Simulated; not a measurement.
LaScSb: results and run times by method

The system is a periodic cell of composition LaScSb. A run at the r²SCAN level (30 atoms, 3×3×3 k mesh) took 8.2 s, on 8 threads of an AMD EPYC 9R45 (Zen 5).

Cell: 30 atoms, space group I4/mmm, edges of 10.024, 10.024 and 10.879 Å, angles of 117.4°, 117.4° and 90°, 27.64 Å³ per atom. Single point with forces, stress and fields on a grid, computed with an electronic-structure code. Settings: plane waves to 420 eV with PAW; a 3×3×3 k mesh; no spin polarisation. PBEsol took 9.0 s on 8 threads of an Intel Xeon 6975P-C (Granite Rapids). Result: no gap, pressure 0.0 GPa, largest force 0.027 eV/Å.

Another cell: 30 atoms, space group I4/mmm, edges of 10.165, 10.165 and 11.037 Å, angles of 117.4°, 117.4° and 90°, 28.85 Å³ per atom. Single point with forces and stress, computed with an electronic-structure code. Settings: plane waves to 500 eV with PAW; a 3×3×3 k mesh; no spin polarisation. r²SCAN took 8.2 s on 8 threads of an AMD EPYC 9R45 (Zen 5). Result: no gap, pressure 0.0 GPa, largest force 0.035 eV/Å.

The r²SCAN run was launched with:
    dft run input.yaml --threads 8 --pin off --max-ram 14336MiB --backend cpu --events-out ev --progress --plain --runs-dir out

Times are wall-clock times, each measured once on a host shared with other jobs, which makes it rough. The program was a development build of December 2026, and later builds may differ in speed. The results hold for the settings shown, and need not be converged.
